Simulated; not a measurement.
# AgSnNH4Cl: results and run times by method

AgSnNH4Cl has 8 atoms, and is taken here with a charge of +1 and with spin multiplicity 1. A run at the r²SCAN-D4/def2-SVP level (109 basis functions) finished in 2.0 s, on 2 threads of an Arm Neoverse V2. Every run below took under ten seconds.

Neighbour distances: Sn–Cl 2.33 Å, Ag–N 2.28 Å, Ag–H 1.61 Å, N–H 1.02 Å. No bond of normal length joins AgNH4 and SnCl, which come within 2.71 Å. Single points, computed with an electronic-structure code. Each one ran with 2 threads of an Arm Neoverse V2.

| Method | Basis | Energy (hartree) | Wall time | Notes |
| --- | --- | --- | --- | --- |
| r²SCAN-D4 | def2-SVP (109 functions) | −878.31955 | 2.0 s | no search from other starts; core potential |
| HF | STO-3G (72 functions) | −11620.37212 | 1.0 s |  |

No ratio is drawn from the two times, since the runs differ in settings.

The r²SCAN-D4/def2-SVP run was launched with `dft run input.yaml --threads 2 --pin off --max-ram 4350MiB --events-out events.jsonl --progress --plain --runs-dir runs`.

Each time is the wall time of a single run on a host shared with other jobs, which makes it rough. The times of the program are those of a development build of December 2026. Unless noted, its times include a search for a lower state from other starts. Results belong to these settings; their convergence is not shown here.
